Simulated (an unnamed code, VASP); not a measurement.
# How long does r²SCAN take for PtH8O6?

The system is a periodic cell of composition PtH8O6. A run at the r²SCAN level (30 atoms, 4×4×3 k mesh) took 70 s in the unnamed code, on 1 thread of an Intel Xeon 6975P-C (Granite Rapids).

Cell: 30 atoms, space group P1, edges of 5.573, 5.578 and 7.337 Å, angles of 88°, 87.1° and 83°, 7.53 Å³ per atom. Single points with forces, stress, populations and field gradients, run with the unnamed code. Settings: a 4×4×3 k mesh; no spin polarisation. Hardware for each run: 1 thread of an Intel Xeon 6975P-C (Granite Rapids).

| Method | Basis | Gap (eV) | Pressure (GPa) | Largest force (eV/Å) | Wall time |
| --- | --- | --- | --- | --- | --- |
| PBE | PAW, 420 eV | 1.46 | −0.8 | 0.321 | 37 s |
| r²SCAN | PAW, 500 eV | 1.84 | −5.7 | 0.685 | 70 s |

No ratio is drawn from the two times, since the runs differ in settings.

The cell is the same as above. Single point with forces, stress and field gradients, run with VASP 6.6.1. Settings: plane waves to 580 eV with PAW (H, O, Pt); a 4×4×3 k mesh; no spin polarisation; r²SCAN on one NVIDIA H100 GPU and 1 MPI rank on an AMD EPYC 7R13 (Zen 3). Result: gap 1.77 eV, pressure −5.4 GPa, largest force 0.562 eV/Å.

The forces show that the atoms are well away from equilibrium.

The r²SCAN (unnamed code) run was launched with `dft run input.yaml --threads 1 --pin off --max-ram 2560MiB --backend cpu --events-out ev --progress --plain --runs-dir out`.

Each time is the wall time of a single run on a host shared with other jobs, which makes it rough. The times of the unnamed code are those of a development build of December 2026. Gaps are read on the k mesh, which can miss the band edges. Results belong to these settings; their convergence is not shown here.
